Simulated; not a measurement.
# How long does CCSD(T) take for CHAlO?

CHAlO has 4 atoms, and is taken here as neutral and with spin multiplicity 3, which need not be its ground state. A run at the CCSD(T)/def2-QZVPP level (214 basis functions) finished in 39 s, on 4 threads of an Arm Neoverse V2. Every run below took under five minutes.

Neighbour distances: Al–C 1.93 Å, C–O 1.15 Å, Al–H 1.58 Å. Single points, run with an electronic-structure code. Settings: unrestricted.

| Method | Basis | Energy (hartree) | Correlation energy (hartree) | Dipole (D) | Wall time | Hardware | Notes |
| --- | --- | --- | --- | --- | --- | --- | --- |
| LDA | cc-pVDZ (51 functions) | −354.32813 | – | – | 0.67 s | 1 thread, Arm Neoverse V1 |  |
| PBE | cc-pVDZ (51 functions) | −356.02564 | – | – | 1.4 s | 1 thread, Arm Neoverse V1 |  |
| r²SCAN | cc-pVDZ (51 functions) | −356.20413 | – | 0.67 | 3.5 s | 1 thread, Arm Neoverse V1 | also forces |
| HF | cc-pVDZ (51 functions) | −355.18006 | – | – | 0.70 s | 1 thread, Arm Neoverse V1 |  |
| B3LYP | cc-pVDZ (51 functions) | −356.30402 | – | – | 1.9 s | 1 thread, Arm Neoverse V1 |  |
| r²SCANh | cc-pVDZ (51 functions) | −356.19322 | – | – | 3.5 s | 1 thread, Arm Neoverse V1 |  |
| ωB97M-V | cc-pVDZ (51 functions) | −356.22923 | – | 0.74 | 9.5 s | 1 thread, Arm Neoverse V1 | also forces |
| B2PLYP | cc-pVDZ (51 functions) | −356.06251 | – | – | 2.6 s | 1 thread, Arm Neoverse V1 | 7 frozen orbitals |
| MP2 | cc-pVDZ (51 functions) | −355.52924 | −0.34918 | – | 0.88 s | 1 thread, Arm Neoverse V1 | no frozen orbitals |
| RPA@PBE | cc-pVDZ (51 functions) | −355.70595 | −0.55895 | – | 2.8 s | 1 thread, Arm Neoverse V1 | 7 frozen orbitals |
| CCSD | cc-pVDZ (51 functions) | −355.53795 | −0.35789 | – | 3.3 s | 1 thread, Arm Neoverse V1 | 7 frozen orbitals |
| CCSD(T) | cc-pVDZ (51 functions) | −355.55164 | −0.37158 | – | 8.0 s | 1 thread, Arm Neoverse V1 | 7 frozen orbitals; also forces |
| CCSD(T) | cc-pVTZ (108 functions) | −355.67709 | −0.45313 | – | 4.8 s | 1 × NVIDIA H100 + 2 threads, AMD EPYC 7R13 (Zen 3) | 7 frozen orbitals; also forces |
| CCSD(T) | def2-QZVPP (214 functions) | −355.71797 | −0.47960 | – | 39 s | 4 threads, Arm Neoverse V2 | 7 frozen orbitals |
| CCSDT(Q) | cc-pVDZ (51 functions) | −355.55423 | −0.37417 | – | 68 s | 1 thread, Arm Neoverse V1 | 7 frozen orbitals |

No ratio to PBE/cc-pVDZ is drawn for the higher levels, because of different hardware or settings or searches for a lower state. CCSDT(Q)/cc-pVDZ lies 2.59 millihartree below CCSD(T)/cc-pVDZ.

Another geometry was used too. Neighbour distances: Al–C 2.20 Å, C–O 1.13 Å, Al–H 1.64 Å. Single points, computed with an electronic-structure code. Settings: cc-pVDZ (51 functions). Each run used 1 thread of an Intel Xeon 6975P-C (Granite Rapids).

| Method | Energy (hartree) | Wall time | Notes |
| --- | --- | --- | --- |
| PBE | −356.00582 | 1.2 s | unrestricted |
| SC-NEVPT2(10,10) | −355.48187 | 8.5 s | frozen core; restricted open-shell |

No ratio is drawn from the two times, since the runs differ in settings.

The CCSD(T)/def2-QZVPP run was launched with `dft run in.yaml --threads 4 --pin off --events-out ev --progress --plain --max-ram 9574MiB`.

Each time is the wall time of a single run on a shared host, where other jobs can slow it. Other jobs may have used the GPU too. The program was a development build of December 2026, and later builds may differ in speed. Unless noted, its times include a search for a lower state from other starts. Results belong to these settings; their convergence is not shown here.
